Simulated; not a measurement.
# How long does PBE0 take for Cu2Se2?

Cu2Se2 has 4 atoms, and is taken here with a charge of +1 and with spin multiplicity 2. A run at the PBE0-D4/def2-TZVP level (186 basis functions) needed 55 s, on 4 threads of an Arm Neoverse V2. Every run below took under a minute.

Neighbour distances: Cu–Se 2.27 Å, Cu–Cu 2.53 Å. Single points, run with an electronic-structure code. Settings: def2-TZVP (186 functions); unrestricted; no search from other starts. Each one ran with 4 threads of an Arm Neoverse V2.
- PBE-D4 (started from an earlier run): 8.5 s; energy −8082.77487 hartree
- r²SCAN-D4 (started from an earlier run): 40 s; energy −8083.91815 hartree
- PBE0-D4: 55 s; energy −8082.89145 hartree

No ratio to PBE-D4 is drawn for r²SCAN-D4 or PBE0-D4, because of different settings or a start from an earlier run. ⟨S²⟩ of the unrestricted determinant reaches 1.47, against 0.75 for a pure spin state.

The PBE0-D4 run was launched with `dft run in.yaml --threads 4 --pin off --events-out ev --progress --plain --max-ram 4787MiB`.

Times are wall-clock times, each measured once on a shared host, where other jobs can slow it. The times of the program are those of a development build of December 2026. Results belong to these settings; their convergence is not shown here.
